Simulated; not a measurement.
# Be2Y2Te3S2: results and run times by method

The system is a crystal of composition Be2Y2Te3S2. A run at the r²SCAN level (9 atoms, 6×6×6 k mesh) needed 2.6 min, on 1 thread of an Arm Neoverse N1.

Cell: 9 atoms, space group Cmmm, edges of 5.950, 5.950 and 6.280 Å, angles of 90°, 90° and 93.8°, 24.65 Å³ per atom. Single points with forces and stress, computed with an electronic-structure code. Settings: a 6×6×6 k mesh; no spin polarisation. Hardware for each run: 1 thread of an Arm Neoverse N1.

| Method | Basis | Gap (eV) | Pressure (GPa) | Largest force (eV/Å) | Wall time | Notes |
| --- | --- | --- | --- | --- | --- | --- |
| PBE | PAW, 420 eV | none | 0.0 | 0.003 | 7.9 min | also bands on a path, DOS, Bader charges and populations |
| r²SCAN | PAW, 500 eV | none | 0.0 | 0.042 | 2.6 min |  |

No cost ratio is given, since the runs differ in settings.

The r²SCAN run was launched with `dft run input.yaml --threads 1 --pin off --max-ram 2560MiB --backend cpu --events-out ev --progress --plain --runs-dir out`.

Times are wall-clock times, each measured once on a shared host, where other jobs can slow it. The times of the program are those of a development build of December 2026. The results hold for the settings shown, and need not be converged.
